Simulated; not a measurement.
What PBE and r²SCAN cost for Al24N23

The system is a supercell of composition Al24N23 with a charge of +2 per cell. A run at the r²SCAN level (47 atoms, 3×4×2 k mesh) took 2.6 min, on 4 threads of an Intel Xeon Platinum 8488C (Sapphire Rapids). Every run below took under ten minutes.

Starting cell: 47 atoms, edges of 9.339, 6.226 and 9.962 Å, angles of 90°, 90° and 120°, 10.67 Å³ per atom. Relaxation of the atoms, computed with an electronic-structure code. Further output: populations and field gradients. Settings: plane waves to 420 eV with PAW; a 3×4×2 k mesh; spin-polarised. PBE took 5.1 min on 4 threads of an AMD EPYC 7R13 (Zen 3). Result: gap 0.29 eV, net moment 1.00 μB.

Cell: 47 atoms, edges of 9.339, 6.226 and 9.962 Å, angles of 90°, 90° and 120°, 10.67 Å³ per atom. Its atoms' positions may differ from those above. Single point with forces, stress, populations and field gradients, computed with an electronic-structure code. Settings: plane waves to 500 eV with PAW; a 3×4×2 k mesh; spin-polarised. r²SCAN took 2.6 min on 4 threads of an Intel Xeon Platinum 8488C (Sapphire Rapids). Result: gap 0.79 eV, largest force 0.227 eV/Å, net moment 1.00 μB.

The r²SCAN run was launched with:
    dft run input.yaml --threads 4 --pin off --max-ram 8192MiB --backend cpu --events-out ev --progress --plain --runs-dir out

Each time is the wall time of a single run on a host shared with other jobs, which makes it rough. The program was a development build of December 2026, and later builds may differ in speed. With spin, its times can include a search for a lower state. Gaps lie between the cell's highest filled and lowest empty level on the k mesh. Results belong to these settings; their convergence is not shown here.
